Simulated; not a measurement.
# The cost of calculations on CH2BGa

CH2BGa (SMILES C=[B][Ga]) has 5 atoms, and is taken here as neutral and with spin multiplicity 1. A run at the CCSD(T)/def2-TZVPP level (138 basis functions) took 14 s, on 2 threads of an Arm Neoverse V1. Every run below took under a minute.

Neighbour distances: Ga–B 2.22 Å, B–C 1.39 Å, C–H 1.09 Å. Single points, computed with an electronic-structure code. Hardware for each run: 2 threads of an Arm Neoverse V1.
- PBE0 (def2-TZVPD, 146 functions; also forces): 2.4 s; energy −1988.59914 hartree, HOMO–LUMO gap 3.46 eV, dipole 0.61 D
- CCSD(T) (def2-TZVPP, 138 functions; 11 frozen orbitals): 14 s; energy −1987.39124 hartree, correlation energy −0.48832 hartree

No cost ratio is given, since the runs differ in settings.

Another geometry was used too. Neighbour distances: Ga–B 2.19 Å, B–C 1.40 Å, C–H 1.08 to 1.09 Å. Single point, computed with an electronic-structure code. Settings: def2-SVP (70 functions); no search from other starts. r²SCAN-D4 took 0.94 s on 2 threads of an Arm Neoverse V1. Result: energy −1988.55782 hartree.

The CCSD(T)/def2-TZVPP run was launched with `dft run input.yaml --threads 2 --pin off --max-ram 4350MiB --events-out events.jsonl --progress --plain --runs-dir runs`.

Each time is the wall time of a single run on a host shared with other jobs, which makes it rough. The program was a development build of December 2026, and later builds may differ in speed. Unless noted, its times include a search for a lower state from other starts. Results belong to these settings; their convergence is not shown here.
